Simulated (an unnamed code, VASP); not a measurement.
# What PBE and HSE06 cost for ZnCAs2

The system is a crystal of composition ZnCAs2. A run at the HSE06 level (4 atoms, 4×4×2 k mesh) finished in 7.4 min in VASP, with 1 MPI rank on an Intel Xeon (Emerald Rapids).

Cell: 4 atoms, space group P-4m2, edges of 3.511, 3.511 and 5.534 Å, angles of 90°, 17.06 Å³ per atom. Single points with forces and stress, run with VASP 6.6.1. Settings: no spin polarisation.

| Method | Basis | k mesh | Gap (eV) | Pressure (GPa) | Largest force (eV/Å) | Wall time | Hardware | Notes |
| --- | --- | --- | --- | --- | --- | --- | --- | --- |
| PBE | PAW (As, C, Zn), 600 eV | 3×3×3 | none | 4.9 | 0.737 | 10 s | 1 MPI rank, Intel Xeon |  |
| r²SCAN | PAW (As, C, Zn), 520 eV | 8×8×6 | none | −0.1 | 0.348 | 2.6 min | 1 MPI rank, Intel Xeon Platinum 8488C (Sapphire Rapids) |  |
| HSE06 | PAW (As, C, Zn), 520 eV | 4×4×2 | none | −0.7 | 0.344 | 7.4 min | 1 MPI rank, Intel Xeon (Emerald Rapids) |  |
| PBE0 | PAW (As, C, Zn), 520 eV | 4×4×2 | none | −1.1 | 0.473 | 8.3 min | 1 MPI rank, Intel Xeon | also fields on a grid |

No ratio to PBE is drawn for r²SCAN, HSE06 or PBE0, since the runs differ in hardware or settings. The times of r²SCAN, HSE06 and PBE0 include a first step with PBE, which took 43 s, 9.4 s and 11 s.

Starting cell: 4 atoms, space group P-4m2, edges of 3.485, 3.485 and 5.534 Å, angles of 90°, 16.80 Å³ per atom. Relaxation of cell and atoms, run with the unnamed code. Settings: plane waves to 500 eV with PAW; a 6×6×4 k mesh; no spin polarisation; r²SCAN+rVV10. Result: relaxed volume 16.87 Å³/atom, no gap.

Each step of the HSE06 run was launched with `mpirun -np 1 vasp_std > vasp.out`.

Each time is the wall time of a single run on a host shared with other jobs, which makes it rough. The 3×3×3 and 4×4×2 meshes are coarse, and a denser one would cost more. Results belong to these settings; their convergence is not shown here.
